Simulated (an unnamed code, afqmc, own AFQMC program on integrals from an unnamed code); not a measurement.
# What PBE and CCSDT(Q) cost for AlBH

AlBH has 3 atoms, and is taken here as neutral and with spin multiplicity 4, which need not be its ground state. A run at the CCSDT(Q)/cc-pVTZ level (78 basis functions) finished in 1.7 min in the unnamed code, on 1 thread of an Arm Neoverse V1.

Neighbour distances: Al–B 2.12 Å, B–H 1.20 Å. Single points, computed with the unnamed code.

| Method | Basis | Energy (hartree) | Correlation energy (hartree) | Wall time | Hardware | Notes |
| --- | --- | --- | --- | --- | --- | --- |
| PBE | cc-pVTZ (78 functions) | −267.55668 | – | 1.4 s | 1 thread, Arm Neoverse V1 | unrestricted |
| r²SCAN | cc-pVTZ (78 functions) | −267.69341 | – | 4.1 s | 1 thread, Arm Neoverse V1 | unrestricted |
| HF | cc-pVTZ (78 functions) | −267.06632 | – | 2.2 s | 1 thread, Arm Neoverse V1 | unrestricted |
| B3LYP | cc-pVTZ (78 functions) | −267.75552 | – | 1.6 s | 1 thread, Arm Neoverse V1 | unrestricted |
| PBE0 | cc-pVTZ (78 functions) | −267.58257 | – | 1.7 s | 1 thread, Arm Neoverse V1 | unrestricted |
| ωB97M-V | cc-pVTZ (78 functions) | −267.69395 | – | 7.0 s | 1 thread, Arm Neoverse V1 | unrestricted |
| PBE-QIDH | cc-pVTZ (78 functions) | −267.48114 | – | 6.5 s | 1 thread, Arm Neoverse V1 | 6 frozen orbitals; unrestricted |
| MP2 | 6-31G* (36 functions) | −267.13025 | −0.09534 | 0.51 s | 1 thread, Arm Neoverse V1 | 6 frozen orbitals; unrestricted |
| RPA@PBE | cc-pVTZ (78 functions) | −267.32924 | −0.28001 | 2.7 s | 1 thread, Arm Neoverse V1 | 6 frozen orbitals; unrestricted |
| SC-NEVPT2(3,6) | cc-pVDZ (37 functions) | −267.16557 | – | 0.63 s | 1 thread, Intel Xeon at 2.6 GHz | frozen core; restricted open-shell; density fitting; also forces |
| CCSD(T) | cc-pVTZ (78 functions) | −267.22359 | −0.15727 | 6.0 s | 1 thread, Arm Neoverse V1 | 6 frozen orbitals; unrestricted |
| CCSD(T) | def2-QZVPP (157 functions) | −267.23338 | −0.16316 | 32 s | 1 thread, Arm Neoverse V1 | 6 frozen orbitals; unrestricted |
| CCSD(T) | def2-QZVPP (157 functions) | −267.23338 | −0.16316 | 9.0 s | 1 × NVIDIA H100 + 1 thread, AMD EPYC 7R13 (Zen 3) | 6 frozen orbitals; unrestricted |
| CCSDT(Q) | cc-pVTZ (78 functions) | −267.22592 | −0.15960 | 1.7 min | 1 thread, Arm Neoverse V1 | 6 frozen orbitals; unrestricted |
| CCSDTQ | 6-31G (24 functions) | −267.11614 | −0.09378 | 13 s | 1 thread, Arm Neoverse V1 | 6 frozen orbitals; unrestricted |
| full CI | 6-31G (24 functions) | −267.11615 | – | 6.5 s | 1 thread, Arm Neoverse V1 | 6 frozen orbitals; restricted open-shell |

No ratio to PBE/cc-pVTZ is drawn for the higher levels, because of different hardware or settings or searches for a lower state. CCSDT(Q)/cc-pVTZ lies 2.33 millihartree below CCSD(T)/cc-pVTZ.

The geometry is the same as above. Single points, computed with afqmc (an in-house AFQMC program). Settings: unrestricted; 7 correlated electrons; integrals made beforehand.

| Method | Basis | Energy (hartree) | Hardware | Notes |
| --- | --- | --- | --- | --- |
| AFQMC/CISD | 6-31G (24 functions) | −267.11559 | 1 thread, Arm Neoverse V1 | phaseless, with the CISD trial state; statistical error 0.29 millihartree |
| AFQMC/CISD | cc-pVDZ (37 functions) | −267.19276 | 1 × NVIDIA H100 + 2 threads, AMD EPYC 7R13 (Zen 3) | phaseless, with the CISD trial state; statistical error 0.15 millihartree |

The CCSDT(Q)/cc-pVTZ run was launched with `dft run in.yaml --threads 1 --pin off --events-out ev --progress --plain --max-ram 2393MiB`.

Times are wall-clock times, each measured once on a host shared with other jobs, which makes it rough. Other jobs may have used the GPU too. The unnamed code was a development build of December 2026, and later builds may differ in speed. Unless noted, its times include a search for a lower state from other starts. Results belong to these settings; their convergence is not shown here.
